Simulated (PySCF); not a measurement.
# What BP86 and B3LYP cost for C3H9NdO3

C3H9NdO3 has 16 atoms, and is taken here as neutral and with spin multiplicity 1. A run at the B3LYP level (162 basis functions) finished in 8.2 s in PySCF, on 4 threads of an Intel Xeon 6975P-C (Granite Rapids), building on an earlier run.

Neighbour distances: Nd–O 2.13 Å, C–O 1.40 Å, C–H 1.11 Å. Single points with forces, run with PySCF 2.14.0. Settings: Nd lcecp-1-SVP with ECP49, O def2-SVP, C def2-SVP, H def2-SVP (162 functions); density fitting; 3 f electrons in the core, outside the multiplicity; started from an earlier run. Each one ran with 4 threads of an Intel Xeon 6975P-C (Granite Rapids).
- BP86: 8.0 s; energy −379.28298 hartree, HOMO–LUMO gap 3.41 eV, dipole 0.10 D
- B3LYP: 8.2 s; energy −379.23600 hartree, HOMO–LUMO gap 4.85 eV, dipole 0.10 D
- CAM-B3LYP: 10 s; energy −379.03654 hartree, HOMO–LUMO gap 7.52 eV, dipole 0.09 D
- ωB97X: 10 s; energy −379.12652 hartree, HOMO–LUMO gap 9.66 eV, dipole 0.09 D

No ratio to BP86 is drawn for B3LYP, CAM-B3LYP or ωB97X, because of a start from an earlier run.

The B3LYP run was launched with `OMP_NUM_THREADS=4 python run.py`.

Each time is the wall time of a single run on a shared host, where other jobs can slow it. Results belong to these settings; their convergence is not shown here.
